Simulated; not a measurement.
The cost of calculations on C2H8SiSn

C2H8SiSn (SMILES C[CH]([SiH3])[SnH]) has 12 atoms, and is taken here as neutral and with spin multiplicity 1. A run at the r²SCAN-D4/def2-SVP level (112 basis functions) finished in 2.4 s, on 2 threads of an Arm Neoverse V2. Every run below took under ten seconds.

Neighbour distances include: Sn–C 2.29 Å, Si–C 1.90 Å, C–C 1.53 Å, Sn–H 1.84 Å. Single points, run with an electronic-structure code. Hardware for each run: 2 threads of an Arm Neoverse V2.

Method     Basis                     Energy (hartree)  Wall time  Notes
r²SCAN-D4  def2-SVP (112 functions)  −584.61873        2.4 s      no search from other starts; core potential
HF         STO-3G (54 functions)     −6328.31640       0.46 s

No ratio is drawn from the two times, since the runs differ in settings.

The r²SCAN-D4/def2-SVP run was launched with:
    dft run input.yaml --threads 2 --pin off --max-ram 4350MiB --events-out events.jsonl --progress --plain --runs-dir runs

Times are wall-clock times, each measured once on a shared host, where other jobs can slow it. The times of the program are those of a development build of December 2026. Unless noted, its times include a search for a lower state from other starts. Results belong to these settings; their convergence is not shown here.
